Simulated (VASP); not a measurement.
# ScIn3N2: results and run times by method

The system is a crystal of composition ScIn3N2. A run at the r²SCAN level (6 atoms, 10×10×4 k mesh) took 9.9 min in VASP, with 2 MPI ranks on an Intel Xeon Platinum 8559C (Emerald Rapids).

Cell: 6 atoms, space group P-3m1, edges of 3.312, 3.312 and 11.243 Å, angles of 90°, 90° and 120°, 17.80 Å³ per atom. Single points with forces and stress, computed with VASP 6.6.1. Settings: plane waves to 520 eV with PAW (In_d, N, Sc_sv); a 10×10×4 k mesh.
- PBE (spin-polarised; also populations): 5.8 min with 2 MPI ranks on an Intel Xeon Platinum 8488C (Sapphire Rapids); no gap, pressure 0.0 GPa, largest force 0.003 eV/Å
- r²SCAN (no spin polarisation): 9.9 min with 2 MPI ranks on an Intel Xeon Platinum 8559C (Emerald Rapids); no gap, pressure −2.3 GPa, largest force 0.212 eV/Å

No ratio is drawn from the two times, since the runs differ in hardware and settings.

The r²SCAN run was launched with `mpirun -np 2 vasp_std > vasp.out`.

Times are wall-clock times, each measured once on a host shared with other jobs, which makes it rough. The results hold for the settings shown, and need not be converged.
